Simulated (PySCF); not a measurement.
# What M06-L and B3LYP cost for C5H5Lu

C5H5Lu has 11 atoms, and is taken here with a charge of +2 and with spin multiplicity 1. A run at the B3LYP level (128 basis functions) needed 8.7 s in PySCF, on 2 threads of an Arm Neoverse V2, building on an earlier run.

Neighbour distances: Lu–C 2.46 Å, C–C 1.44 Å, C–H 1.10 Å. Single points with forces, computed with PySCF 2.14.0. Settings: Lu lcecp-1-SVP with ECP60, C def2-SVP, H def2-SVP (128 functions); density fitting; 14 f electrons in the core, outside the multiplicity; started from an earlier run. Each one ran with 2 threads of an Arm Neoverse V2.

| Method | Energy (hartree) | HOMO–LUMO gap (eV) | Wall time |
| --- | --- | --- | --- |
| M06-L | −232.72979 | 3.67 | 15 s |
| TPSS | −232.78704 | 3.09 | 13 s |
| B3LYP | −232.74946 | 4.02 | 8.7 s |
| PBE0 | −232.50617 | 4.66 | 8.9 s |

No ratio to M06-L is drawn for B3LYP or PBE0, because of a start from an earlier run.

The B3LYP run was launched with `OMP_NUM_THREADS=2 python run.py`.

Each time is the wall time of a single run on a shared host, where other jobs can slow it. Results belong to these settings; their convergence is not shown here.
